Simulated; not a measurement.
C2H5BN at 6 levels of theory: results, times and hardware

C2H5BN has 9 atoms, and is taken here with a charge of +1 and with spin multiplicity 1. A run at the CCSD(T)/def2-TZVPP level (194 basis functions) needed 21 s, on 2 threads of an Intel Xeon 6975P-C (Granite Rapids). Every run below took under a minute.

Neighbour distances: C–N 1.24 Å, B–C 1.57 Å, C–H 1.09 to 1.10 Å, B–H 1.19 Å. Single points, run with an electronic-structure code. Settings: def2-TZVPP (194 functions). Each one ran with 2 threads of an Intel Xeon 6975P-C (Granite Rapids).

Method     Energy (hartree)  Correlation energy (hartree)  HOMO–LUMO gap (eV)  Wall time  Notes
PBE-D4     −158.32521        –                             –                   0.90 s
r²SCAN-D4  −158.43738        –                             –                   1.6 s
B3LYP-D4   −158.55594        –                             –                   1.4 s
PBE0-D4    −158.33823        –                             7.52                1.2 s
ωB97M-V    −158.45936        –                             –                   3.3 s
CCSD(T)    −158.18125        −0.65069                      –                   21 s       4 frozen orbitals

At the same numerical settings on the same kind of machine, ωB97M-V took about 2.1 times as long as r²SCAN-D4, and CCSD(T) about 13 times.

The CCSD(T) run was launched with:
    dft run in.yaml --threads 2 --pin off --events-out ev --progress --plain --max-ram 4352MiB

Each time is the wall time of a single run on a host shared with other jobs, which makes it rough. The times of the program are those of a development build of December 2026. Unless noted, its times include a search for a lower state from other starts. The results hold for the settings shown, and need not be converged.
